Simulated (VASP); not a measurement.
# FeAs: results and run times by method

The system is a periodic cell of composition FeAs. A run at the r²SCAN level (8 atoms, 6×10×6 k mesh) needed 3.2 h in VASP, with 1 MPI rank on an AMD EPYC (Zen 5).

Cell: 8 atoms, edges of 5.579, 3.394 and 6.024 Å, angles of 90°, 90.1° and 90°, 14.26 Å³ per atom. Single points with forces, stress, populations and field gradients, computed with VASP 6.6.1. Settings: a 6×10×6 k mesh; spin-polarised.

| Method | Basis | Gap (eV) | Pressure (GPa) | Largest force (eV/Å) | Net moment (μB) | Wall time | Hardware |
| --- | --- | --- | --- | --- | --- | --- | --- |
| LDA | PAW (As, Fe), 520 eV | none | −19.4 | 0.175 | 2.16 | 19 min | 1 MPI rank, Intel Xeon |
| r²SCAN | PAW (As, Fe), 580 eV | none | −0.3 | 0.443 | 7.57 | 3.2 h | 1 MPI rank, AMD EPYC (Zen 5) |

No cost ratio is given, since the runs differ in hardware and settings. The time of r²SCAN includes a first step with PBE, which took 15 min.

Each step of the r²SCAN run was launched with `mpirun -np 1 vasp_std > vasp.out`.

Each time is the wall time of a single run on a host shared with other jobs, which makes it rough. Results belong to these settings; their convergence is not shown here.
